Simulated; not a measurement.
# CHOSe: results and run times by method

CHOSe has 4 atoms, and is taken here as neutral and with spin multiplicity 2. A run at the CCSD(T)/def2-TZVPP level (124 basis functions) finished in 93 s, on 2 threads of an Arm Neoverse V2.

Neighbour distances: C–O 1.12 Å, Se–H 1.47 Å. No bond of normal length joins CO and HSe, which come within 2.68 Å. Single points, run with an electronic-structure code. Settings: def2-TZVPP (124 functions); unrestricted. Hardware for each run: 2 threads of an Arm Neoverse V2.
- PBE-D4: 15 s; energy −2514.98592 hartree
- r²SCAN-D4: 66 s; energy −2515.40095 hartree
- B3LYP-D4: 50 s; energy −2515.51859 hartree
- PBE0-D4: 25 s; energy −2515.06192 hartree
- ωB97M-V: 1.9 min; energy −2515.31627 hartree
- CCSD(T) (11 frozen orbitals): 93 s; energy −2513.83967 hartree, correlation energy −0.64347 hartree

No ratio to PBE-D4 is drawn for the higher levels, because of different settings or searches for a lower state.

The CCSD(T) run was launched with `dft run in.yaml --threads 2 --pin off --events-out ev --progress --plain --max-ram 4352MiB`.

Times are wall-clock times, each measured once on a shared host, where other jobs can slow it. The program was a development build of December 2026, and later builds may differ in speed. Unless noted, its times include a search for a lower state from other starts. The results hold for the settings shown, and need not be converged.
